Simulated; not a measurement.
# The cost of calculations on Cd5Zn7Te6Se6

The system is an interface cell of composition Cd5Zn7Te6Se6. A run at the HSE06 level (24 atoms, 4×4×1 k mesh) took 2.5 min, on 8 threads of an Intel Xeon 6975P-C (Granite Rapids), building on an earlier run.

Cell: 24 atoms, edges of 4.306, 4.306 and 35.820 Å, angles of 90°. Single points, run with an electronic-structure code. Settings: no spin polarisation.
- PBE (plane waves to 420 eV with PAW; 6×6×1 mesh): 53 s on 4 threads of an Arm Neoverse V1; gap 0.67 eV
- r²SCAN (plane waves to 500 eV with PAW; 6×6×1 mesh; also fields on a grid): 1.8 min on 4 threads of an Arm Neoverse V1; gap 1.08 eV
- HSE06 (plane waves to 420 eV with PAW; 4×4×1 mesh; started from an earlier run): 2.5 min on 8 threads of an Intel Xeon 6975P-C (Granite Rapids); gap 1.49 eV

No ratio to PBE is drawn for r²SCAN or HSE06, since the runs differ in hardware or settings.

The HSE06 run was launched with `dft run input.yaml --threads 8 --pin off --max-ram 23552MiB --backend cpu --events-out ev --progress --plain --runs-dir out`.

Times are wall-clock times, each measured once on a host shared with other jobs, which makes it rough. The times of the program are those of a development build of December 2026. Gaps lie between the cell's highest filled and lowest empty level on the k mesh. Results belong to these settings; their convergence is not shown here.
